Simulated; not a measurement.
# The cost of calculations on Si2PF

Si2PF (SMILES F[Si]#P=[Si]) has 4 atoms, and is taken here as neutral and with spin multiplicity 3, which need not be its ground state. A run at the r²SCAN-D4/def2-SVP level (68 basis functions) finished in 2.5 s, on 1 thread of an Intel Xeon 6975P-C (Granite Rapids).

Neighbour distances: Si–P 2.17 to 2.20 Å, Si–F 1.67 Å. Single points, computed with an electronic-structure code. Settings: unrestricted. Each run used 1 thread of an Intel Xeon 6975P-C (Granite Rapids).
- r²SCAN-D4 (def2-SVP, 68 functions; no search from other starts): 2.5 s; energy −1019.61432 hartree
- HF (STO-3G, 32 functions): 1.2 s; energy −1006.01516 hartree

No cost ratio is given, since the runs differ in settings.

The r²SCAN-D4/def2-SVP run was launched with `dft run input.yaml --threads 1 --pin off --max-ram 2610MiB --events-out events.jsonl --progress --plain --runs-dir runs`.

Each time is the wall time of a single run on a shared host, where other jobs can slow it. The program was a development build of December 2026, and later builds may differ in speed. Unless noted, its times include a search for a lower state from other starts. Results belong to these settings; their convergence is not shown here.
